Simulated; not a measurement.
# How long does CCSD(T) take for Si3H4ClF?

Si3H4ClF (SMILES F[SiH2][SiH2][Si]Cl) has 9 atoms, and is taken here as neutral and with spin multiplicity 1. A run at the CCSD(T)/def2-SVP level (106 basis functions) finished in 8.7 s, on 1 thread of an Intel Xeon 6975P-C (Granite Rapids). Every run below took under a minute.

Neighbour distances: Si–Cl 2.12 Å, Si–Si 2.36 to 2.43 Å, Si–F 1.63 Å, Si–H 1.49 Å. Single points, computed with an electronic-structure code. Each run used 1 thread of an Intel Xeon 6975P-C (Granite Rapids).

| Method | Basis | Energy (hartree) | Correlation energy (hartree) | HOMO–LUMO gap (eV) | Dipole (D) | Wall time | Notes |
| --- | --- | --- | --- | --- | --- | --- | --- |
| PBE0 | def2-TZVPD (251 functions) | −1430.45504 | – | 3.27 | 1.80 | 13 s | also forces |
| MP2 | def2-TZVPP (255 functions) | −1428.98966 | −0.77734 | – | – | 10 s | 21 frozen orbitals |
| CCSD(T) | def2-SVP (106 functions) | −1428.28112 | −0.66761 | – | – | 8.7 s | 21 frozen orbitals |

No ratio to PBE0/def2-TZVPD is drawn for MP2/def2-TZVPP or CCSD(T)/def2-SVP, since the runs differ in settings.

Another geometry was used too. Neighbour distances: Si–Cl 2.08 Å, Si–Si 2.31 to 2.32 Å, Si–F 1.63 Å, Si–H 1.46 to 1.48 Å. Single point, computed with an electronic-structure code. Settings: def2-SVP (106 functions); no search from other starts. r²SCAN-D4 took 1.9 s on 1 thread of an Intel Xeon 6975P-C (Granite Rapids). Result: energy −1430.31315 hartree, HOMO–LUMO gap 1.65 eV.

The CCSD(T)/def2-SVP run was launched with `dft run input.yaml --threads 1 --pin off --max-ram 2610MiB --events-out events.jsonl --progress --plain --runs-dir runs`.

Times are wall-clock times, each measured once on a host shared with other jobs, which makes it rough. The program was a development build of December 2026, and later builds may differ in speed. Unless noted, its times include a search for a lower state from other starts. Results belong to these settings; their convergence is not shown here.
